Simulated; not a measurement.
What r²SCAN and CCSD(T) cost for C4H7F3Si

C4H7F3Si (SMILES FC(F)(F)C1([SiH3])CC1) has 15 atoms, and is taken here as neutral and with spin multiplicity 1. A run at the CCSD(T)/def2-SVP level (151 basis functions) finished in 58 s, on 2 threads of an Intel Xeon Platinum 8488C (Sapphire Rapids). Every run below took under a minute.

Neighbour distances include: Si–C 1.89 Å, C–F 1.35 Å, C–C 1.50 to 1.52 Å, Si–H 1.49 Å. Single points, run with an electronic-structure code. Each run used 2 threads of an Intel Xeon Platinum 8488C (Sapphire Rapids).

Method   Basis                       Energy (hartree)  Correlation energy (hartree)  Wall time  Notes
MP2      def2-TZVPP (357 functions)  −744.50890        −1.52879                      17 s       12 frozen orbitals
CCSD(T)  def2-SVP (151 functions)    −743.62199        −1.28557                      58 s       12 frozen orbitals

No cost ratio is given, since the runs differ in settings.

Another geometry was used too. Neighbour distances include: Si–C 1.90 Å, C–F 1.34 to 1.35 Å, C–C 1.49 to 1.51 Å, Si–H 1.46 Å. Single point, run with an electronic-structure code. Settings: def2-SVP (151 functions); no search from other starts. r²SCAN-D4 took 2.3 s on 4 threads of an Arm Neoverse V1. Result: energy −744.96501 hartree.

The CCSD(T)/def2-SVP run was launched with:
    dft run input.yaml --threads 2 --pin off --max-ram 5220MiB --events-out events.jsonl --progress --plain --runs-dir runs

Each time is the wall time of a single run on a host shared with other jobs, which makes it rough. The program was a development build of December 2026, and later builds may differ in speed. Unless noted, its times include a search for a lower state from other starts. The results hold for the settings shown, and need not be converged.
